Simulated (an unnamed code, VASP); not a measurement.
# Cu4Al5: results and run times by method

The system is a periodic cell of composition Cu4Al5. A relaxation of cell and atoms at the r²SCAN level (18 atoms, 2×2×2 shifted k mesh) needed 2.2 min in the unnamed code, on 4 threads of an Intel Xeon Platinum 8488C (Sapphire Rapids).

Starting cell: 18 atoms, space group P1, edges of 6.321, 6.331 and 7.965 Å, angles of 107.6°, 107.4° and 102°, 15.20 Å³ per atom. Relaxation of cell and atoms, run with the unnamed code. Settings: plane waves to 500 eV with PAW; a 2×2×2 shifted k mesh; no spin polarisation; symmetry off. r²SCAN took 2.2 min on 4 threads of an Intel Xeon Platinum 8488C (Sapphire Rapids). Result: relaxed volume 14.55 Å³/atom, no gap.

Starting cell: 18 atoms, space group P1, edges of 6.524, 6.524 and 7.175 Å, angles of 90°, 90° and 101.2°, 16.65 Å³ per atom. Relaxation of cell and atoms, computed with VASP 6.6.1. Settings: plane waves to 600 eV with PAW (Al, Cu); a 2×2×2 shifted k mesh; no spin polarisation; symmetry off. PBE result: relaxed volume 15.78 Å³/atom, no gap.

The r²SCAN run was launched with `dft run input.yaml --threads 4 --pin off --max-ram 9216MiB --backend cpu --events-out ev --progress --plain --runs-dir out`.

Times are wall-clock times, each measured once on a host shared with other jobs, which makes it rough. The times of the unnamed code are those of a development build of December 2026. The 2×2×2 mesh is coarse, and a denser one would cost more. Results belong to these settings; their convergence is not shown here.
